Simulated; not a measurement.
# Timings for C3H3AlO: r²SCAN and PBE0

C3H3AlO has 8 atoms, and is taken here as neutral and with spin multiplicity 3, which need not be its ground state. A run at the PBE0/def2-TZVPD level (221 basis functions) finished in 4.1 min, on 1 thread of an Intel Xeon at 2.5 GHz (Skylake/Cascade Lake). Every run below took under five minutes.

Neighbour distances: Al–O 1.73 Å, C–O 1.36 Å, C–C 1.32 to 1.33 Å, C–H 1.11 Å. Single point, run with an electronic-structure code. Settings: def2-TZVPD (221 functions); unrestricted. PBE0 took 4.1 min on 1 thread of an Intel Xeon at 2.5 GHz (Skylake/Cascade Lake). Result: energy −433.36447 hartree.

Another geometry was used too. Neighbour distances: Al–O 1.65 Å, C–O 1.36 Å, C–C 1.30 Å, C–H 1.08 Å. Single point, computed with an electronic-structure code. Settings: def2-SVP (89 functions); unrestricted; no search from other starts. r²SCAN-D4 took 16 s on 1 thread of an Intel Xeon at 2.5 GHz (Skylake/Cascade Lake). Result: energy −433.26480 hartree.

The PBE0/def2-TZVPD run was launched with `dft run input.yaml --threads 1 --pin off --max-ram 2610MiB --events-out events.jsonl --progress --plain --runs-dir runs`.

Each time is the wall time of a single run on a shared host, where other jobs can slow it. The program was a development build of December 2026, and later builds may differ in speed. Unless noted, its times include a search for a lower state from other starts. The results hold for the settings shown, and need not be converged.
